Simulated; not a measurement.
# Li32PCl31: results and run times by method

The system is a supercell of composition Li32PCl31. A run at the HSE06 level (64 atoms, 1×1×1 shifted k mesh) took 5.4 min, on 7 threads of an Arm Neoverse V2. Every run below took under ten minutes.

Cell: 64 atoms, edges of 10.133 Å, angles of 90°, 16.26 Å³ per atom. Single point with forces, populations and analysis of states, computed with an electronic-structure code. Settings: plane waves to 420 eV with PAW; a 1×1×1 shifted k mesh; no spin polarisation; symmetry off. HSE06 took 5.4 min on 7 threads of an Arm Neoverse V2. Result: gap 1.22 eV, largest force 0.043 eV/Å.

Starting cell: 64 atoms, edges of 10.133 Å, angles of 90°, 16.26 Å³ per atom. Its atoms' positions may differ from those above. Relaxation of the atoms, run with an electronic-structure code. Further output: populations. Settings: plane waves to 420 eV with PAW; a 1×1×1 shifted k mesh; no spin polarisation; symmetry off. PBEsol took 58 s on 7 threads of an Arm Neoverse V2. Result: no gap.

The HSE06 run was launched with `dft run in.yaml --threads 7 --pin off --max-ram 13300MiB --runs-dir r --events-out ev --progress --plain`.

Each time is the wall time of a single run on a host shared with other jobs, which makes it rough. The times of the program are those of a development build of December 2026. Gaps lie between the cell's highest filled and lowest empty level on the k mesh. The 1×1×1 mesh is coarse, and a denser one would cost more. Results belong to these settings; their convergence is not shown here.
